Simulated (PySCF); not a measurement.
Timings for C5H6F2O2: ωB97X-D and B3LYP

C5H6F2O2 (SMILES CC(=O)CC(F)(F)C=O) has 15 atoms, and is taken here as neutral and with spin multiplicity 1. A run at the B3LYP/def2-SVPD level (240 basis functions) took 37 s in PySCF, on 1 thread of an Intel Xeon at 2.5 GHz. Every run below took under five minutes.

Neighbour distances: C–F 1.35 to 1.36 Å, C–O 1.20 to 1.21 Å, C–C 1.50 to 1.54 Å, C–H 1.10 to 1.12 Å. NMR calculation, run with PySCF 2.14.0 (with in-house routines). Settings: pcSseg-1 (183 functions); density fitting; continuum solvent, chloroform. ωB97X-D took 74 s on 1 thread of an Intel Xeon at 2.5 GHz. Result: mean C shielding 60.5 ppm, mean H shielding 27.52 ppm, HOMO–LUMO gap 9.72 eV.

The geometry is the same as above. Single point, run with PySCF 2.14.0 (with in-house routines). Settings: def2-SVPD (240 functions); density fitting; continuum solvent, chloroform. B3LYP took 37 s on 1 thread of an Intel Xeon at 2.5 GHz. Result: energy −543.89625 hartree, HOMO–LUMO gap 5.29 eV, dipole 2.70 D.

Each time is the wall time of a single run on a shared host, where other jobs can slow it. The results hold for the settings shown, and need not be converged.
